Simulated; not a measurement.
# GaSi11HO24: results and run times by method

The system is a supercell of composition GaSi11HO24. A run at the HSE06 level (37 atoms, 1×1×1 shifted k mesh) took 37 s, on 8 threads of an Arm Neoverse V1, building on an earlier run. Every run below took under a minute.

Cell: 37 atoms, edges of 7.454, 7.454 and 10.042 Å, angles of 70.3°, 70.3° and 71.4°, 13.00 Å³ per atom. Single points with forces, computed with an electronic-structure code. Settings: a 1×1×1 shifted k mesh; no spin polarisation. Each one ran with 8 threads of an Arm Neoverse V1.

| Method | Basis | Gap (eV) | Largest force (eV/Å) | Wall time | Notes |
| --- | --- | --- | --- | --- | --- |
| LDA | PAW (an earlier set), 420 eV | 5.23 | 0.597 | 4.7 s |  |
| PBE | PAW (an earlier set), 550 eV | 5.43 | 0.007 | 6.5 s |  |
| r²SCAN | PAW (an earlier set), 500 eV | 6.06 | 0.392 | 8.7 s |  |
| HSE06 | PAW (an earlier set), 420 eV | 7.30 | 0.528 | 37 s | started from an earlier run; also populations and analysis of states |

No ratio to PBE is drawn for r²SCAN or HSE06, since the runs differ in settings. From LDA to HSE06 the gap goes from 5.23 to 7.30 eV.

The HSE06 run was launched with `dft run input.yaml --threads 8 --pin off --max-ram 18841MiB --backend cpu --events-out ev --progress --plain --runs-dir out`.

Each time is the wall time of a single run on a shared host, where other jobs can slow it. The times of the program are those of a development build of December 2026. Gaps lie between the cell's highest filled and lowest empty level on the k mesh. The 1×1×1 mesh is coarse, and a denser one would cost more. The results hold for the settings shown, and need not be converged.
